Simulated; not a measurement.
# Timings for Sn2Bi: PBE, CCSD(T) and more

Sn2Bi has 3 atoms, and is taken here as neutral and with spin multiplicity 4, which need not be its ground state. A run at the CCSD(T)/def2-SVP level (78 basis functions) finished in 11 s, on 2 threads of an Arm Neoverse V2, building on an earlier run.

Neighbour distances: Sn–Bi 3.04 to 3.05 Å, Sn–Sn 2.69 Å. Single points, run with an electronic-structure code. Settings: unrestricted; no search from other starts; core potential; started from an earlier run. Each run used 2 threads of an Arm Neoverse V2.

| Method | Basis | Energy (hartree) | Correlation energy (hartree) | Wall time | Notes |
| --- | --- | --- | --- | --- | --- |
| BLYP-D4 | def2-TZVP (150 functions) | −643.16006 | – | 4.7 s |  |
| PBE-D4 | def2-TZVP (150 functions) | −643.30910 | – | 4.3 s |  |
| r²SCAN-D4 | def2-TZVP (150 functions) | −643.53550 | – | 16 s |  |
| CAM-B3LYP-D4 | def2-TZVP (150 functions) | −643.19641 | – | 20 s |  |
| PBE0-D4 | def2-TZVP (150 functions) | −643.29055 | – | 17 s |  |
| ωB97M-V | def2-TZVP (150 functions) | −643.09544 | – | 84 s |  |
| B2PLYP | def2-TZVP (150 functions) | −642.62841 | – | 26 s | 12 frozen orbitals |
| MP2 | def2-TZVP (150 functions) | −641.30223 | −0.99130 | 7.5 s | 12 frozen orbitals |
| RPA@PBE | def2-TZVP (150 functions) | −641.57577 | −1.32054 | 11 s | 12 frozen orbitals |
| CCSD(T) | def2-SVP (78 functions) | −640.59408 | −0.29945 | 11 s | 12 frozen orbitals |

No ratio to PBE-D4/def2-TZVP is drawn for the higher levels, because of different settings or a start from an earlier run. ⟨S²⟩ of the unrestricted determinant reaches 4.35, against 3.75 for a pure spin state. The T1 diagnostic reaches 0.047, so coupled cluster is less dependable here than usual.

The CCSD(T)/def2-SVP run was launched with `dft run in.yaml --threads 2 --pin off --events-out ev --progress --plain --max-ram 4352MiB`.

Each time is the wall time of a single run on a shared host, where other jobs can slow it. The program was a development build of December 2026, and later builds may differ in speed. Results belong to these settings; their convergence is not shown here.
